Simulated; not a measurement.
# What PBE and CCSD(T) cost for CH4AlBSi

CH4AlBSi has 8 atoms, and is taken here as neutral and with spin multiplicity 1. A run at the CCSD(T)/def2-TZVPP level (202 basis functions) finished in 26 s, on 2 threads of an Intel Xeon Platinum 8488C (Sapphire Rapids).

Neighbour distances include: Al–Si 2.44 Å, Al–C 1.78 Å, Al–B 2.37 Å, B–C 1.37 Å. Single points, run with an electronic-structure code. Settings: def2-TZVPP (202 functions). Hardware for each run: 2 threads of an Intel Xeon Platinum 8488C (Sapphire Rapids).

| Method | Energy (hartree) | Correlation energy (hartree) | HOMO–LUMO gap (eV) | Wall time | Notes |
| --- | --- | --- | --- | --- | --- |
| PBE-D4 | −596.84030 | – | – | 1.6 s |  |
| r²SCAN-D4 | −597.12289 | – | – | 2.7 s |  |
| B3LYP-D4 | −597.27941 | – | – | 2.0 s |  |
| PBE0-D4 | −596.89662 | – | 4.96 | 2.1 s |  |
| ωB97M-V | −597.14306 | – | – | 5.5 s |  |
| CCSD(T) | −596.17586 | −0.51222 | – | 26 s | 12 frozen orbitals |

With matching settings and hardware, r²SCAN-D4 took about 1.7 times as long as PBE-D4, ωB97M-V about 3.6 times and CCSD(T) about 17 times.

The CCSD(T) run was launched with `dft run in.yaml --threads 2 --pin off --events-out ev --progress --plain --max-ram 4352MiB`.

Each time is the wall time of a single run on a host shared with other jobs, which makes it rough. The program was a development build of December 2026, and later builds may differ in speed. Unless noted, its times include a search for a lower state from other starts. The results hold for the settings shown, and need not be converged.
